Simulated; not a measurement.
# B2H4O5 at 4 levels of theory: results, times and hardware

B2H4O5 has 11 atoms, and is taken here with a charge of +1 and with spin multiplicity 2. A run at the CCSD(T)/def2-SVP level (118 basis functions) needed 87 s, on 4 threads of an Arm Neoverse V2, building on an earlier run. Every run below took under five minutes.

Neighbour distances: O–O 1.46 Å, B–O 1.36 to 1.41 Å, O–H 0.97 to 0.98 Å, B–H 1.21 Å. Single points, computed with an electronic-structure code. Settings: unrestricted; no search from other starts. Hardware for each run: 4 threads of an Arm Neoverse V2.

| Method | Basis | Energy (hartree) | Correlation energy (hartree) | Wall time | Notes |
| --- | --- | --- | --- | --- | --- |
| PBE-D4 | def2-TZVP (241 functions) | −427.73258 | – | 6.0 s | started from an earlier run |
| PBE0-D4 | def2-TZVP (241 functions) | −427.70489 | – | 8.5 s |  |
| r²SCAN0-D4 | def2-TZVP (241 functions) | −427.88814 | – | 13 s | started from an earlier run |
| CCSD(T) | def2-SVP (118 functions) | −426.58481 | −1.15007 | 87 s | 7 frozen orbitals; started from an earlier run |

No ratio to PBE-D4/def2-TZVP is drawn for PBE0-D4/def2-TZVP, r²SCAN0-D4/def2-TZVP or CCSD(T)/def2-SVP, because of different settings or a start from an earlier run. The T1 diagnostic reaches 0.051, so coupled cluster is less dependable here than usual.

The CCSD(T)/def2-SVP run was launched with `dft run in.yaml --threads 4 --pin off --events-out ev --progress --plain --max-ram 4787MiB`.

Each time is the wall time of a single run on a shared host, where other jobs can slow it. The times of the program are those of a development build of December 2026. Results belong to these settings; their convergence is not shown here.
